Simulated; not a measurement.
How long does CCSD(T) take for CH4AlGaSn?

CH4AlGaSn has 8 atoms, and is taken here as neutral and with spin multiplicity 1. A run at the CCSD(T)/def2-SVP level (110 basis functions) needed 14 s, on 2 threads of an Arm Neoverse V1. Every run below took under a minute.

Neighbour distances include: Ga–Sn 2.89 Å, Al–Sn 2.54 Å, Sn–C 2.52 Å, Ga–C 2.21 Å. Single points, run with an electronic-structure code. Settings: core potential. Each one ran with 2 threads of an Arm Neoverse V1.

Method   Basis                       Energy (hartree)  Correlation energy (hartree)  Wall time  Notes
MP2      def2-TZVPP (227 functions)  −2419.48818       −0.79883                      9.0 s      19 frozen orbitals
CCSD(T)  def2-SVP (110 functions)    −2418.87619       −0.57177                      14 s       19 frozen orbitals

No ratio is drawn from the two times, since the runs differ in settings.

The CCSD(T)/def2-SVP run was launched with:
    dft run input.yaml --threads 2 --pin off --max-ram 4350MiB --events-out events.jsonl --progress --plain --runs-dir runs

Times are wall-clock times, each measured once on a host shared with other jobs, which makes it rough. The program was a development build of December 2026, and later builds may differ in speed. Unless noted, its times include a search for a lower state from other starts. The results hold for the settings shown, and need not be converged.
